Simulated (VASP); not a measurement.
# How long does r²SCAN take for W6P4?

The system is an interface cell of composition W6P4. A run at the r²SCAN level (10 atoms, 10×8×1 k mesh) finished in 53 min in VASP, with 1 MPI rank on an Intel Xeon.

Cell: 10 atoms, edges of 3.232, 4.505 and 23.761 Å, angles of 90°. Single point with forces and stress, run with VASP 6.6.1. Settings: plane waves to 400 eV with PAW (P, W_sv); a 7×5×1 k mesh; no spin polarisation. PBEsol took 5.2 min with 1 MPI rank on an AMD EPYC (Zen 5). Result: no gap, largest force 0.039 eV/Å.

Another structure of this composition: 10 atoms, edges of 3.307, 4.609 and 23.482 Å, angles of 90°. Single point with forces and stress, computed with VASP 6.6.1. Settings: plane waves to 440 eV with PAW (P, W_sv); a 10×8×1 k mesh; no spin polarisation. r²SCAN took 53 min with 1 MPI rank on an Intel Xeon. Result: no gap, largest force 0.110 eV/Å.

The time of r²SCAN includes a first step with PBE, which took 16 min.

Each step of the r²SCAN run was launched with `mpirun -np 1 vasp_std > vasp.out`.

Each time is the wall time of a single run on a shared host, where other jobs can slow it. The results hold for the settings shown, and need not be converged.
